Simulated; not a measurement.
# What ωB97 and PBE0 cost for WN2H3OF

WN2H3OF has 8 atoms, and is taken here with a charge of +1 and with spin multiplicity 2. A run at the PBE0/def2-TZVPD level (224 basis functions) needed 39 s, on 2 threads of an Arm Neoverse V2. Every run below took under a minute.

Neighbour distances include: W–F 1.88 Å, W–O 1.90 Å, W–N 1.74 to 1.75 Å, O–H 0.96 Å. Single point, run with an electronic-structure code. Settings: def2-TZVPD (224 functions); unrestricted; core potential. PBE0 took 39 s on 2 threads of an Arm Neoverse V2. Result: energy −353.07466 hartree.

Another geometry was used too. Neighbour distances include: W–F 1.88 Å, W–O 1.89 Å, W–N 1.74 to 1.75 Å, O–H 0.96 Å. Single point with forces, run with an electronic-structure code. Settings: def2-mTZVPP (147 functions); restricted open-shell; core potential. ωB97 took 24 s on 4 threads of an Arm Neoverse V2. Result: energy −353.26932 hartree.

The PBE0/def2-TZVPD run was launched with `dft run input.yaml --threads 2 --pin off --max-ram 5220MiB --events-out events.jsonl --progress --plain --runs-dir runs`.

Each time is the wall time of a single run on a shared host, where other jobs can slow it. The times of the program are those of a development build of December 2026. Unless noted, its times include a search for a lower state from other starts. The results hold for the settings shown, and need not be converged.
